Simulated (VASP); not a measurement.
# The cost of calculations on Be3S5

The system is a crystal of composition Be3S5. A run at the r²SCAN level (16 atoms, 8×8×4 k mesh) needed 2.9 h in VASP, with 1 MPI rank on an Intel Xeon.

Cell: 16 atoms, space group Cmcm, edges of 7.519, 7.519 and 10.248 Å, angles of 90°, 90° and 142°, 22.31 Å³ per atom. Single points with forces and stress, run with VASP 6.6.1. Settings: an 8×8×4 k mesh; no spin polarisation. Each run used 1 MPI rank on an Intel Xeon.
- PBE (plane waves to 520 eV with PAW (Be, S)): 33 min; no gap, pressure −0.1 GPa, largest force 0.187 eV/Å
- r²SCAN (plane waves to 660 eV with PAW (Be, S)): 2.9 h; gap 0.04 eV, pressure −0.6 GPa, largest force 0.574 eV/Å

No ratio is drawn from the two times, since the runs differ in settings. The time of r²SCAN includes a first step with PBE, which took 37 min.

Each step of the r²SCAN run was launched with `mpirun -np 1 vasp_std > vasp.out`.

Each time is the wall time of a single run on a host shared with other jobs, which makes it rough. Gaps are read on the k mesh, which can miss the band edges. Results belong to these settings; their convergence is not shown here.
